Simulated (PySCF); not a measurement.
# Timings for LaClF2: PBE, CCSD(T) and more

LaClF2 has 4 atoms, and is taken here as neutral and with spin multiplicity 1. A run at the CCSD(T)/def2-TZVPP level (160 basis functions) finished in 3.7 min in PySCF, on 4 threads of an Intel Xeon Platinum 8488C (Sapphire Rapids).

Neighbour distances: La–Cl 2.63 Å, La–F 2.13 Å. Single points, computed with PySCF 2.14.0. Settings: def2-TZVPP (160 functions); density fitting; core potential. Each one ran with 4 threads of an Intel Xeon Platinum 8488C (Sapphire Rapids).

| Method | Energy (hartree) | Correlation energy (hartree) | HOMO–LUMO gap (eV) | Dipole (D) | Wall time | Notes |
| --- | --- | --- | --- | --- | --- | --- |
| PBE-D4 | −691.48353 | – | 4.18 | 3.72 | 6.6 s |  |
| SVWN5 | −689.02527 | – | 4.22 | 3.68 | 4.2 s |  |
| r²SCAN-D4 | −691.74172 | – | 5.02 | 3.88 | 9.9 s |  |
| B3LYP-D4 | −691.87062 | – | 5.62 | 3.89 | 6.0 s |  |
| PBE0-D4 | −691.49292 | – | 6.24 | 3.90 | 5.7 s |  |
| ωB97M-V | −691.68647 | – | 9.61 | 4.00 | 21 s |  |
| PBE-QIDH | −691.32108 | – | – | – | 5.1 s | 7 frozen orbitals |
| MP2 | −690.83373 | −0.93469 | – | – | 2.5 s | 7 frozen orbitals |
| CCSD(T) | −690.88115 | −0.98211 | – | – | 3.7 min | 7 frozen orbitals |

With matching settings and hardware, ωB97M-V took about 3.2 times as long as PBE-D4, PBE-QIDH about 0.78 times and CCSD(T) about 34 times. A ratio under one can come from fewer iterations or a quieter host. No ratio to PBE-D4 is drawn for MP2, because of a very short run. MP2 gives 95 % of the correlation energy of CCSD(T).

The CCSD(T) run was launched with `python input.py`.

Each time is the wall time of a single run on a host shared with other jobs, which makes it rough. The results hold for the settings shown, and need not be converged.
